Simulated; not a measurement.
# How long does r²SCAN take for InSi2H4?

InSi2H4 has 7 atoms, and is taken here as neutral and with spin multiplicity 2. A run at the r²SCAN-D4/def2-SVP level (82 basis functions) took 2.5 s, on 1 thread of an AMD EPYC 9R45 (Zen 5). Every run below took under ten seconds.

Neighbour distances: In–Si 2.91 Å, Si–Si 2.25 Å, Si–H 1.47 to 1.50 Å. No bond of normal length joins InSi2H3 and H, which come within 2.24 Å. Single points, run with an electronic-structure code. Settings: unrestricted. Hardware for each run: 1 thread of an AMD EPYC 9R45 (Zen 5).

| Method | Basis | Energy (hartree) | Wall time | Notes |
| --- | --- | --- | --- | --- |
| r²SCAN-D4 | def2-SVP (82 functions) | −771.23877 | 2.5 s | no search from other starts; core potential |
| HF | STO-3G (49 functions) | −6256.16014 | 2.8 s |  |

No ratio is drawn from the two times, since the runs differ in settings. ⟨S²⟩ of the unrestricted determinant reaches 0.96, against 0.75 for a pure spin state.

The r²SCAN-D4/def2-SVP run was launched with `dft run input.yaml --threads 1 --pin off --max-ram 2610MiB --events-out events.jsonl --progress --plain --runs-dir runs`.

Times are wall-clock times, each measured once on a host shared with other jobs, which makes it rough. The program was a development build of December 2026, and later builds may differ in speed. Unless noted, its times include a search for a lower state from other starts. Results belong to these settings; their convergence is not shown here.
